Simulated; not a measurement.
# Timings for CH2BF3O: wPBEh and B3LYP5

CH2BF3O has 8 atoms, and is taken here with a charge of −1 and with spin multiplicity 2. A run at the B3LYP5/aug-cc-pVDZ level (156 basis functions) needed 62 s, on 4 threads of an Arm Neoverse V2.

Neighbour distances include: C–F 1.37 Å, C–O 1.35 Å, B–F 1.31 Å, B–C 1.61 Å. Single points with forces, run with an electronic-structure code. Settings: unrestricted. Hardware for each run: 4 threads of an Arm Neoverse V2.
- wPBEh (cc-pVDZ, 94 functions): 2.1 s; energy −438.54367 hartree
- B3LYP5 (aug-cc-pVDZ, 156 functions): 62 s; energy −438.83216 hartree

No cost ratio is given, since the runs differ in settings.

The B3LYP5/aug-cc-pVDZ run was launched with `dft run in.yaml --threads 4 --pin off --events-out ev --progress --plain --max-ram 10444MiB`.

Times are wall-clock times, each measured once on a host shared with other jobs, which makes it rough. The times of the program are those of a development build of December 2026. Unless noted, its times include a search for a lower state from other starts. The results hold for the settings shown, and need not be converged.
